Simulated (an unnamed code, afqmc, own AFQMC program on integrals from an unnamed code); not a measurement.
# Timings for Ge3Si2H9: PBE, CCSD(T) and more

Ge3Si2H9 has 14 atoms, and is taken here as neutral and with spin multiplicity 2. A run at the CCSD(T)/def2-TZVPP level (354 basis functions) needed 24 s in the unnamed code, on one NVIDIA H100 GPU and 1 thread of an AMD EPYC 7R13 (Zen 3).

Neighbour distances: Ge–Ge 2.44 Å, Ge–Si 2.39 to 2.40 Å, Ge–H 1.54 to 1.55 Å, Si–H 1.50 Å. Single points, computed with the unnamed code. Settings: unrestricted. Hardware for each run: one NVIDIA H100 GPU and 1 thread of an AMD EPYC 7R13 (Zen 3).

| Method | Basis | Energy (hartree) | Correlation energy (hartree) | Wall time | Notes |
| --- | --- | --- | --- | --- | --- |
| PBE | def2-TZVP (272 functions) | −6814.16999 | – | 3.5 s |  |
| r²SCAN | def2-TZVP (272 functions) | −6815.35246 | – | 5.5 s |  |
| B3LYP | def2-TZVP (272 functions) | −6815.61063 | – | 4.0 s |  |
| PBE0 | def2-TZVP (272 functions) | −6814.40005 | – | 4.0 s |  |
| ωB97M-V | def2-TZVP (272 functions) | −6815.00803 | – | 12 s |  |
| B2PLYP | def2-TZVP (272 functions) | −6813.91848 | – | 6.5 s | 52 frozen orbitals |
| MP2 | def2-QZVPP (677 functions) | −6809.99150 | −0.61648 | 14 s | 52 frozen orbitals |
| CCSD(T) | def2-TZVPP (354 functions) | −6809.92546 | −0.69283 | 24 s | 52 frozen orbitals |

No ratio to PBE/def2-TZVP is drawn for the higher levels, because of different settings or searches for a lower state.

The geometry is the same as above. Single point, run with afqmc (an in-house AFQMC program). Settings: def2-SVP (177 functions); unrestricted; 29 correlated electrons; integrals made beforehand. AFQMC/CISD (phaseless, with the CISD trial state; statistical error 0.50 millihartree) result: energy −6808.81188 hartree.

The CCSD(T)/def2-TZVPP run was launched with `dft run in.yaml --threads 1 --pin off --events-out ev --progress --plain --max-ram 24576MiB --backend cuda --devices 0, --max-vram 18GiB`.

Each time is the wall time of a single run on a shared host, where other jobs can slow it. Other jobs may have used the GPU too. The times of the unnamed code are those of a development build of December 2026. Unless noted, its times include a search for a lower state from other starts. The results hold for the settings shown, and need not be converged.
